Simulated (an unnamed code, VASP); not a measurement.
# Hg3Cd13S16 at 3 levels of theory: results, times and hardware

The system is a periodic cell of composition Hg3Cd13S16. A run at the HSE06 level (64 atoms, 1×1×1 k mesh) took 43 s in the unnamed code, on one NVIDIA GB300 GPU and 8 threads of an Arm Neoverse V2.

Cell: 64 atoms, edges of 11.667 Å, angles of 90°, 24.81 Å³ per atom. Single points with forces, populations and analysis of states, run with the unnamed code. Settings: a 1×1×1 k mesh; no spin polarisation. Hardware for each run: one NVIDIA GB300 GPU and 8 threads of an Arm Neoverse V2.

| Method | Basis | Gap (eV) | Largest force (eV/Å) | Wall time |
| --- | --- | --- | --- | --- |
| r²SCAN | PAW, 500 eV | 1.19 | 0.064 | 6.5 s |
| HSE06 | PAW, 420 eV | 1.80 | 0.083 | 43 s |

No ratio is drawn from the two times, since the runs differ in settings.

The cell is the same as above. Single points with forces and stress, computed with VASP 6.6.1. Settings: no spin polarisation.

| Method | Basis | k mesh | Gap (eV) | Pressure (GPa) | Largest force (eV/Å) | Hardware | Notes |
| --- | --- | --- | --- | --- | --- | --- | --- |
| PBEsol | PAW (Cd, Hg, S), 500 eV | 1×1×1 shifted | 1.70 | 0.4 | 0.036 | 1 MPI rank, AMD EPYC (Zen 5) | symmetry off; also fields on a grid |
| r²SCAN | PAW (Cd, Hg, S), 520 eV | 1×1×1 | 1.19 | 2.2 | 0.065 | 1 MPI rank, virtual AMD Turin |  |

The HSE06 run was launched with `dft run in.yaml --threads 8 --pin off --max-ram 118750MiB --runs-dir r --events-out ev --progress --plain --backend cuda --devices 0,`.

Times are wall-clock times, each measured once on a host shared with other jobs, which makes it rough. Other jobs may have used the GPU too. The unnamed code was a development build of December 2026, and later builds may differ in speed. Gaps are read on the k mesh, which can miss the band edges. The results hold for the settings shown, and need not be converged.
